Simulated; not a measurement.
Timings for B18N17H: PBE, HSE06 and more

The system is a supercell of composition B18N17H with a charge of +1 per cell. A run at the HSE06 level (36 atoms, 1×1×1 shifted k mesh) finished in 28 s, on 8 threads of an Arm Neoverse V1, building on an earlier run. Every run below took under a minute.

Cell: 36 atoms, edges of 7.465, 7.465 and 6.495 Å, angles of 90°, 90° and 120°, 8.71 Å³ per atom. Single points with forces, computed with an electronic-structure code. Settings: a 1×1×1 shifted k mesh; spin-polarised; total moment held. Hardware for each run: 8 threads of an Arm Neoverse V1.

Method  Basis                         Gap (eV)  Largest force (eV/Å)  Net moment (μB)  Wall time  Notes
LDA     PAW (an earlier set), 420 eV  0.79      0.505                 1.00             2.9 s
PBE     PAW (an earlier set), 550 eV  1.19      0.023                 1.00             4.2 s
r²SCAN  PAW (an earlier set), 500 eV  1.90      0.341                 1.00             7.2 s
HSE06   PAW (an earlier set), 420 eV  2.42      0.396                 1.00             28 s       started from an earlier run; also populations, field gradients and analysis of states

No ratio to PBE is drawn for r²SCAN or HSE06, since the runs differ in settings. The gap is 1.63 eV wider with HSE06 than with LDA.

The HSE06 run was launched with:
    dft run input.yaml --threads 8 --pin off --max-ram 18841MiB --backend cpu --events-out ev --progress --plain --runs-dir out

Each time is the wall time of a single run on a host shared with other jobs, which makes it rough. The times of the program are those of a development build of December 2026. With spin, its times can include a search for a lower state. Gaps lie between the cell's highest filled and lowest empty level on the k mesh. The 1×1×1 mesh is coarse, and a denser one would cost more. The results hold for the settings shown, and need not be converged.
